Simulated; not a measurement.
What PBE and G₀W₀@PBE cost for ZnBr2

The system is a crystal of composition ZnBr2. A run at the G₀W₀@PBE level (3 atoms, 6×6×4 k mesh) needed 67 s, on one NVIDIA H100 GPU and 2 threads of an AMD EPYC 7R13 (Zen 3). Every run below took under five minutes.

Cell: 3 atoms, space group P-3m1, edges of 3.730, 3.730 and 6.203 Å, angles of 90°, 90° and 120°, 24.91 Å³ per atom. Single points, computed with an electronic-structure code. Settings: no spin polarisation.

Method      Basis        k mesh   Gap (eV)  Pressure (GPa)  Largest force (eV/Å)  Wall time  Hardware                                            Notes
PBE         PAW, 420 eV  6×6×4    3.25      2.5             0.115                 1.7 s      4 threads, Arm Neoverse N1                          also forces, stress and fields on a grid
r²SCAN      PAW, 500 eV  12×12×4  3.94      0.9             0.015                 8.4 s      2 threads, Arm Neoverse V1                          also forces, stress and bands on a path
HF          PAW, 420 eV  6×6×4    11.81     6.3             0.294                 1.8 min    2 threads, Arm Neoverse V1                          also forces, stress and bands on a path
HSE06       PAW, 420 eV  6×6×4    4.57      1.4             0.034                 91 s       2 threads, Arm Neoverse V1                          also forces, stress and bands on a path
PBE0        PAW, 420 eV  6×6×4    5.25      1.3             0.041                 91 s       2 threads, Arm Neoverse V1                          also forces, stress and bands on a path
G₀W₀@HSE06  PAW, 420 eV  6×6×4    5.60      –               –                     63 s       1 × NVIDIA H100 + 2 threads, AMD EPYC 7R13 (Zen 3)  409 empty bands; screening to 180 eV; contour deformation
G₀W₀@PBE    PAW, 420 eV  6×6×4    4.96      –               –                     67 s       1 × NVIDIA H100 + 2 threads, AMD EPYC 7R13 (Zen 3)  795 empty bands; screening to 260 eV; contour deformation
G₀W₀@PBE0   PAW, 420 eV  6×6×4    5.80      –               –                     71 s       1 × NVIDIA H100 + 2 threads, AMD EPYC 7R13 (Zen 3)  409 empty bands; screening to 180 eV; contour deformation

With matching settings and hardware, PBE0 took about 0.82 times as long as HF. A ratio under one can come from fewer iterations or a quieter host. No ratio to HF is drawn for G₀W₀@HSE06, G₀W₀@PBE or G₀W₀@PBE0, since the runs differ in hardware and settings. The gap is 1.32 eV wider with HSE06 than with PBE. The 5.60 eV of G₀W₀@HSE06 is a quasiparticle gap; its starting point has 4.57 eV.

Starting cell: 3 atoms, space group P-3m1, edges of 3.743, 3.743 and 6.210 Å, angles of 90°, 90° and 120°, 25.12 Å³ per atom. Relaxations of cell and atoms, run with an electronic-structure code. Settings: a 12×12×4 k mesh; no spin polarisation. Each one ran with 2 threads of an Arm Neoverse V1.

Method        Basis        Relaxed volume (Å³/atom)  Gap (eV)  Wall time
PBE-D4        PAW, 420 eV  25.24                     3.17      10 s
r²SCAN+rVV10  PAW, 500 eV  24.91                     3.89      30 s

No ratio is drawn from the two times, since the runs differ in settings.

The r²SCAN+rVV10 run was launched with:
    dft run input.yaml --threads 2 --pin off --max-ram 2211MiB --backend cpu --events-out ev --progress --plain --runs-dir out

Each time is the wall time of a single run on a host shared with other jobs, which makes it rough. Other jobs may have used the GPU too. The times of the program are those of a development build of December 2026. Gaps are read on the k mesh, which can miss the band edges. Results belong to these settings; their convergence is not shown here.
